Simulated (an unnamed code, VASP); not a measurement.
# Timings for AgCl: PBE, HSE06 and more

The system is a crystal of composition AgCl. A run at the HSE06 level (4 atoms, 4×4×4 k mesh) took 52 s in the unnamed code, on 2 threads of an Intel Xeon 6975P-C (Granite Rapids).

Cell: 4 atoms, space group Fm-3m, edges of 3.921, 3.921 and 5.544 Å, angles of 90°, 21.31 Å³ per atom. Single points with forces and stress, run with the unnamed code. Settings: no spin polarisation.

| Method | Basis | k mesh | Gap (eV) | Pressure (GPa) | Wall time | Hardware | Notes |
| --- | --- | --- | --- | --- | --- | --- | --- |
| PBE | PAW, 420 eV | 6×6×6 | 0.91 | 1.6 | 4.0 s | 2 threads, Intel Xeon 6975P-C (Granite Rapids) | also bands on a path |
| r²SCAN | PAW, 500 eV | 4×4×4 | 1.47 | 0.0 | 6.7 s | 4 threads, Intel Xeon at 2.5 GHz (Skylake/Cascade Lake) | also fields on a grid |
| HF | PAW, 420 eV | 4×4×4 | 10.38 | 9.8 | 75 s | 2 threads, Intel Xeon 6975P-C (Granite Rapids) | also bands on a path and fields on a grid |
| HSE06 | PAW, 420 eV | 4×4×4 | 2.41 | 1.5 | 52 s | 2 threads, Intel Xeon 6975P-C (Granite Rapids) | also bands on a path |
| PBE0 | PAW, 420 eV | 4×4×4 | 3.11 | 1.3 | 48 s | 2 threads, Intel Xeon 6975P-C (Granite Rapids) | also bands on a path |

No ratio to PBE is drawn for r²SCAN, HSE06 or PBE0, since the runs differ in hardware or settings.

The cell is the same as above. Single points with forces and stress, computed with VASP 6.6.1. Settings: no spin polarisation.

| Method | Basis | k mesh | Gap (eV) | Pressure (GPa) | Notes |
| --- | --- | --- | --- | --- | --- |
| PBE | PAW (Ag, Cl), 520 eV | 6×6×6 | 0.91 | 1.5 |  |
| r²SCAN | PAW (Ag, Cl), 550 eV | 4×4×4 | 1.42 | 0.0 |  |
| HSE06 | PAW (Ag, Cl), 400 eV | 4×4×2 | 2.39 | 1.1 | also fields on a grid |

The starting cell is the same as above. Relaxation of cell and atoms, run with the unnamed code. Further output: fields on a grid. Settings: plane waves to 420 eV with PAW; a 4×4×4 k mesh; no spin polarisation. HSE06 took 2.1 min on 2 threads of an Intel Xeon 6975P-C (Granite Rapids). Result: relaxed volume 22.01 Å³/atom, gap 2.41 eV.

Starting cell: 4 atoms, edges of 3.970, 3.969 and 5.611 Å, angles of 90°, 22.10 Å³ per atom. Relaxations of cell and atoms, run with the unnamed code. Further output: fields on a grid. Settings: a 6×6×4 k mesh; no spin polarisation. Hardware for each run: 2 threads of an Intel Xeon 6975P-C (Granite Rapids).

| Method | Basis | Relaxed volume (Å³/atom) | Gap (eV) | Wall time |
| --- | --- | --- | --- | --- |
| PBEsol | PAW, 420 eV | 20.21 | 0.72 | 7.9 s |
| r²SCAN | PAW, 500 eV | 21.31 | 1.47 | 26 s |

No cost ratio is given, since the runs differ in settings.

The HSE06 (unnamed code, single point) run was launched with `dft run input.yaml --threads 2 --pin off --max-ram 2211MiB --backend cpu --events-out ev --progress --plain --runs-dir out`.

Each time is the wall time of a single run on a host shared with other jobs, which makes it rough. The unnamed code was a development build of December 2026, and later builds may differ in speed. Gaps are read on the k mesh, which can miss the band edges. The results hold for the settings shown, and need not be converged.
